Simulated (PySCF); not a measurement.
# C6H8O: results and run times by method

C6H8O (SMILES OCC1=CC=CC1) has 15 atoms, and is taken here as neutral and with spin multiplicity 1. A TDDFT calculation at the PBE0/def2-SVPD level (207 basis functions) needed 30 s in PySCF, on 1 thread of an Arm Neoverse V1. Every run below took under a minute.

Neighbour distances: C–O 1.42 Å, C–C 1.34 to 1.50 Å, O–H 0.96 Å, C–H 1.07 to 1.10 Å. TDDFT calculations with polarisability, computed with PySCF 2.14.0 (with in-house routines). Settings: def2-SVPD (207 functions); density fitting.

| Method | Lowest singlet excitation (eV) | HOMO–LUMO gap (eV) | Wall time | Hardware | Notes |
| --- | --- | --- | --- | --- | --- |
| B97-D | 4.78 | 3.73 | 28 s | 1 thread, Arm Neoverse V2 | 3 singlets and 2 triplets; Tamm–Dancoff |
| PBE0 | 4.97 | 5.66 | 30 s | 1 thread, Arm Neoverse V1 | 6 singlets and 2 triplets |

No cost ratio is given, since the runs differ in hardware and settings.

Each time is the wall time of a single run on a shared host, where other jobs can slow it. Results belong to these settings; their convergence is not shown here.
